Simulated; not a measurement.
# What PBE and HSE06 cost for Cu2InAlS4

The system is a crystal of composition Cu2InAlS4. A run at the HSE06 level (8 atoms, 4×4×4 k mesh) finished in 2.9 min, on 4 threads of an Arm Neoverse V2. Every run below took under five minutes.

Cell: 8 atoms, space group I-4, edges of 6.619 Å, angles of 131.8°, 131.8° and 70.6°, 19.74 Å³ per atom. Single points with forces, stress and bands on a path, run with an electronic-structure code. Settings: no spin polarisation. Each run used 4 threads of an Arm Neoverse V2.
- PBE (plane waves to 420 eV with PAW; 6×6×6 mesh): 15 s; gap 0.81 eV, pressure 2.1 GPa, largest force 0.125 eV/Å
- r²SCAN (plane waves to 500 eV with PAW; 6×6×6 mesh): 19 s; gap 1.17 eV, pressure 0.0 GPa, largest force 0.002 eV/Å
- HSE06 (plane waves to 420 eV with PAW; 4×4×4 mesh): 2.9 min; gap 2.07 eV, pressure 0.9 GPa, largest force 0.284 eV/Å
- PBE0 (plane waves to 420 eV with PAW; 4×4×4 mesh): 2.8 min; gap 2.74 eV, pressure 0.7 GPa, largest force 0.297 eV/Å

No ratio to PBE is drawn for r²SCAN, HSE06 or PBE0, since the runs differ in settings.

Starting cell: 8 atoms, space group I-4, edges of 6.676 Å, angles of 131.8°, 131.8° and 70.5°, 20.25 Å³ per atom. Relaxation of cell and atoms, computed with an electronic-structure code. Further output: fields on a grid. Settings: plane waves to 500 eV with PAW; a 6×6×6 k mesh; no spin polarisation. r²SCAN took 72 s on 4 threads of an Arm Neoverse V2. Result: relaxed volume 19.74 Å³/atom, gap 1.17 eV.

The HSE06 run was launched with `dft run input.yaml --threads 4 --pin off --max-ram 5529MiB --backend cpu --events-out ev --progress --plain --runs-dir out`.

Each time is the wall time of a single run on a shared host, where other jobs can slow it. The program was a development build of December 2026, and later builds may differ in speed. Gaps are read on the k mesh, which can miss the band edges. The results hold for the settings shown, and need not be converged.
